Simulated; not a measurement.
# Timings for C3H5FGeN2: r²SCAN, CCSD(T) and more

C3H5FGeN2 (SMILES Fc1ncc[n]1[GeH3]) has 12 atoms, and is taken here as neutral and with spin multiplicity 1. A run at the CCSD(T)/def2-SVP level (141 basis functions) finished in 26 s, on 2 threads of an Intel Xeon 6975P-C (Granite Rapids). Every run below took under a minute.

Neighbour distances include: Ge–N 1.89 Å, C–F 1.33 Å, C–N 1.30 to 1.40 Å, C–C 1.38 Å. Single points, run with an electronic-structure code. Each one ran with 2 threads of an Intel Xeon 6975P-C (Granite Rapids).

| Method | Basis | Energy (hartree) | Correlation energy (hartree) | HOMO–LUMO gap (eV) | Dipole (D) | Wall time | Notes |
| --- | --- | --- | --- | --- | --- | --- | --- |
| PBE0 | def2-SVPD (201 functions) | −2402.56877 | – | 6.36 | 4.49 | 6.3 s | also forces |
| MP2 | def2-TZVPP (304 functions) | −2401.70809 | −1.37603 | – | – | 13 s | 15 frozen orbitals |
| CCSD(T) | def2-SVP (141 functions) | −2400.88687 | −1.19624 | – | – | 26 s | 15 frozen orbitals |

No ratio to PBE0/def2-SVPD is drawn for MP2/def2-TZVPP or CCSD(T)/def2-SVP, since the runs differ in settings.

Another geometry was used too. Neighbour distances include: Ge–N 1.85 Å, C–F 1.33 Å, C–N 1.29 to 1.38 Å, C–C 1.36 Å. Single point, run with an electronic-structure code. Settings: def2-SVP (141 functions); no search from other starts. r²SCAN-D4 took 2.7 s on 2 threads of an Intel Xeon 6975P-C (Granite Rapids). Result: energy −2402.98674 hartree, HOMO–LUMO gap 5.37 eV.

The CCSD(T)/def2-SVP run was launched with `dft run input.yaml --threads 2 --pin off --max-ram 5220MiB --events-out events.jsonl --progress --plain --runs-dir runs`.

Times are wall-clock times, each measured once on a host shared with other jobs, which makes it rough. The program was a development build of December 2026, and later builds may differ in speed. Unless noted, its times include a search for a lower state from other starts. The results hold for the settings shown, and need not be converged.
